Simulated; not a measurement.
# Timings for Mg3Cd5O8: PBEsol and HSE06

The system is a periodic cell of composition Mg3Cd5O8. A run at the HSE06+SOC level (128 atoms, 1×1×1 k mesh) finished in 12 min, on one NVIDIA GB200 GPU and 8 threads of an Arm Neoverse V2.

Cell: 128 atoms, space group P1, edges of 12.822 Å, angles of 60°, 11.64 Å³ per atom. Single point with forces, populations and analysis of states, run with an electronic-structure code. Settings: plane waves to 420 eV with PAW; a 1×1×1 k mesh; noncollinear spin. HSE06+SOC took 12 min on one NVIDIA GB200 GPU and 8 threads of an Arm Neoverse V2. Result: gap 1.86 eV, largest force 0.136 eV/Å.

Starting cell: 128 atoms, space group P1, edges of 12.755 Å, angles of 60°, 11.46 Å³ per atom. Relaxation of the atoms and part of the cell, run with an electronic-structure code. Further output: populations. Settings: plane waves to 420 eV with PAW; a 1×1×1 shifted k mesh; no spin polarisation. PBEsol took 8.8 s on one NVIDIA GB200 GPU and 8 threads of an Arm Neoverse V2. Result: relaxed volume 11.64 Å³/atom, gap 1.66 eV.

The HSE06+SOC run was launched with `dft run in.yaml --threads 8 --pin off --max-ram 118750MiB --runs-dir r --events-out ev --progress --plain --backend cuda --devices 0, --max-vram 170GiB`.

Times are wall-clock times, each measured once on a host shared with other jobs, which makes it rough. Other jobs may have used the GPU too. The times of the program are those of a development build of December 2026. With spin, its times can include a search for a lower state. Gaps are read on the k mesh, which can miss the band edges. The results hold for the settings shown, and need not be converged.
